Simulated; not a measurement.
# What PBE and r²SCAN cost for CH4

The system is a slab of composition CH4. A run at the r²SCAN+rVV10 level (5 atoms, 6×6×1 k mesh) needed 34 s, on 4 threads of an Arm Neoverse N1. Every run below took under a minute.

Cell: 5 atoms, edges of 5.549, 5.549 and 26.797 Å, angles of 90°, 90° and 60°. Single points with forces, run with an electronic-structure code. Settings: a 6×6×1 k mesh; no spin polarisation.

| Method | Basis | Gap (eV) | Largest force (eV/Å) | Wall time | Hardware |
| --- | --- | --- | --- | --- | --- |
| LDA | PAW, 420 eV | 8.12 | 0.059 | 2.4 s | 4 threads, Arm Neoverse V2 |
| PBE | PAW, 420 eV | 8.11 | 0.016 | 2.2 s | 4 threads, Arm Neoverse V1 |
| r²SCAN+rVV10 | PAW, 500 eV | 9.25 | 0.258 | 34 s | 4 threads, Arm Neoverse N1 |

No ratio to PBE is drawn for r²SCAN+rVV10, since the runs differ in hardware and settings.

The r²SCAN+rVV10 run was launched with `dft run input.yaml --threads 4 --pin off --max-ram 8192MiB --backend cpu --events-out ev --progress --plain --runs-dir out`.

Each time is the wall time of a single run on a host shared with other jobs, which makes it rough. The times of the program are those of a development build of December 2026. Gaps lie between the cell's highest filled and lowest empty level on the k mesh. The results hold for the settings shown, and need not be converged.
